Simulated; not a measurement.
# Timings for CCl4O3Zn: PBE, PBE0 and more

CCl4O3Zn has 9 atoms, and is taken here with a charge of −4 and with spin multiplicity 3, which need not be its ground state. A run at the PBE0-D4/def2-SVP level (159 basis functions) took 15 s, on 4 threads of an Intel Xeon at 2.5 GHz. Every run below took under five minutes.

Neighbour distances: Zn–Cl 2.33 Å, Zn–O 2.01 Å, Zn–C 2.41 Å, C–O 1.25 to 1.32 Å. No bond of normal length joins CCl2O3Zn, Cl and Cl, which come within 16.04 Å. Single points, run with an electronic-structure code. Settings: def2-SVP (159 functions); unrestricted; no search from other starts. Each run used 4 threads of an Intel Xeon at 2.5 GHz.
- PBE-D4 (started from an earlier run): 38 s; energy −3881.54723 hartree
- r²SCAN-D4 (started from an earlier run): 1.7 min; energy −3882.60490 hartree
- PBE0-D4: 15 s; energy −3881.71080 hartree

No ratio to PBE-D4 is drawn for r²SCAN-D4 or PBE0-D4, because of different settings or a start from an earlier run. The highest filled level lies above zero in at least one run, where the extra charge is then held only by the finite basis.

The PBE0-D4 run was launched with `dft run in.yaml --threads 4 --pin off --events-out ev --progress --plain --max-ram 4787MiB`.

Times are wall-clock times, each measured once on a shared host, where other jobs can slow it. The program was a development build of December 2026, and later builds may differ in speed. Results belong to these settings; their convergence is not shown here.
